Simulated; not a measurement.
# CHGe at 11 levels of theory: results, times and hardware

CHGe has 3 atoms, and is taken here with a charge of +1 and with spin multiplicity 5, which need not be its ground state. A run at the CCSDTQ/cc-pVDZ level (46 basis functions) finished in 35 s, on one NVIDIA H100 GPU and 2 threads of an AMD EPYC 7R13 (Zen 3).

Neighbour distances: Ge–C 1.95 Å, Ge–H 1.60 Å. Single points, computed with an electronic-structure code. Settings: unrestricted.

| Method | Basis | Energy (hartree) | Correlation energy (hartree) | Wall time | Hardware | Notes |
| --- | --- | --- | --- | --- | --- | --- |
| PBE | cc-pVDZ (46 functions) | −2114.71216 | – | 1.7 s | 1 thread, AMD EPYC 7R13 (Zen 3) |  |
| r²SCAN | cc-pVDZ (46 functions) | −2115.05152 | – | 2.1 s | 1 thread, AMD EPYC 7R13 (Zen 3) |  |
| HF | cc-pVDZ (46 functions) | −2113.29178 | – | 0.69 s | 1 thread, AMD EPYC 7R13 (Zen 3) |  |
| B3LYP | cc-pVDZ (46 functions) | −2115.12281 | – | 1.4 s | 1 thread, AMD EPYC 7R13 (Zen 3) |  |
| PBE0 | cc-pVDZ (46 functions) | −2114.76996 | – | 1.3 s | 1 thread, AMD EPYC 7R13 (Zen 3) |  |
| ωB97M-V | cc-pVDZ (46 functions) | −2114.94542 | – | 5.5 s | 1 thread, AMD EPYC 7R13 (Zen 3) |  |
| B2PLYP | cc-pVDZ (46 functions) | −2114.62276 | – | 1.9 s | 1 thread, AMD EPYC 7R13 (Zen 3) | 15 frozen orbitals |
| RPA@PBE | cc-pVDZ (46 functions) | −2113.51576 | −0.25637 | 3.5 s | 1 thread, AMD EPYC 7R13 (Zen 3) | 15 frozen orbitals |
| CCSD(T) | cc-pVDZ (46 functions) | −2113.43575 | −0.14397 | 2.1 s | 1 thread, AMD EPYC 7R13 (Zen 3) | 15 frozen orbitals |
| CCSD(T) | cc-pVTZ (87 functions) | −2113.54353 | −0.17126 | 6.0 s | 1 thread, AMD EPYC 7R13 (Zen 3) | 15 frozen orbitals |
| CCSDT(Q) | cc-pVDZ (46 functions) | −2113.43757 | −0.14578 | 8.5 s | 1 thread, AMD EPYC 7R13 (Zen 3) | 15 frozen orbitals |
| CCSDTQ | cc-pVDZ (46 functions) | −2113.43759 | −0.14581 | 35 s | 1 × NVIDIA H100 + 2 threads, AMD EPYC 7R13 (Zen 3) | 15 frozen orbitals |

No ratio to PBE/cc-pVDZ is drawn for the higher levels, because of different hardware or settings or searches for a lower state. CCSDTQ/cc-pVDZ lies 1.84 millihartree below CCSD(T)/cc-pVDZ. The T1 diagnostic reaches 0.047, so coupled cluster is less dependable here than usual. A busy host probably lengthened the run of CCSDTQ/cc-pVDZ.

The CCSDTQ/cc-pVDZ run was launched with `dft run in.yaml --threads 2 --pin off --events-out ev --progress --plain --max-ram 24576MiB --backend cuda --devices 0, --max-vram 18GiB`.

Times are wall-clock times, each measured once on a host shared with other jobs, which makes it rough. Other jobs may have used the GPU too. The times of the program are those of a development build of December 2026. Unless noted, its times include a search for a lower state from other starts. Results belong to these settings; their convergence is not shown here.
